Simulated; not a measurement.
# What r²SCAN and CCSD(T) cost for In2SiNH2F

In2SiNH2F has 7 atoms, and is taken here as neutral and with spin multiplicity 1. A run at the CCSD(T)/def2-SVP level (108 basis functions) took 10 s, on 2 threads of an Intel Xeon 6975P-C (Granite Rapids). Every run below took under a minute.

Neighbour distances include: In–Si 3.12 Å, In–N 2.12 to 2.18 Å, Si–F 1.67 Å, Si–N 1.70 Å. Single points, computed with an electronic-structure code. Settings: core potential. Each run used 2 threads of an Intel Xeon 6975P-C (Granite Rapids).
- PBE0 (def2-TZVPD, 250 functions; also forces): 8.4 s; energy −825.50813 hartree, HOMO–LUMO gap 4.34 eV, dipole 2.47 D
- MP2 (def2-TZVPP, 232 functions; 15 frozen orbitals): 6.0 s; energy −823.76582 hartree, correlation energy −1.12654 hartree
- CCSD(T) (def2-SVP, 108 functions; 15 frozen orbitals): 10 s; energy −822.96972 hartree, correlation energy −0.64326 hartree

No ratio to PBE0/def2-TZVPD is drawn for MP2/def2-TZVPP or CCSD(T)/def2-SVP, since the runs differ in settings.

Another geometry was used too. Neighbour distances include: In–Si 3.05 Å, In–N 2.13 to 2.28 Å, Si–F 1.74 Å, Si–N 1.67 Å. Single point, run with an electronic-structure code. Settings: def2-SVP (108 functions); no search from other starts; core potential. r²SCAN-D4 took 1.6 s on 2 threads of an Intel Xeon 6975P-C (Granite Rapids). Result: energy −825.51666 hartree, HOMO–LUMO gap 3.35 eV.

The CCSD(T)/def2-SVP run was launched with `dft run input.yaml --threads 2 --pin off --max-ram 4350MiB --events-out events.jsonl --progress --plain --runs-dir runs`.

Each time is the wall time of a single run on a host shared with other jobs, which makes it rough. The times of the program are those of a development build of December 2026. Unless noted, its times include a search for a lower state from other starts. Results belong to these settings; their convergence is not shown here.
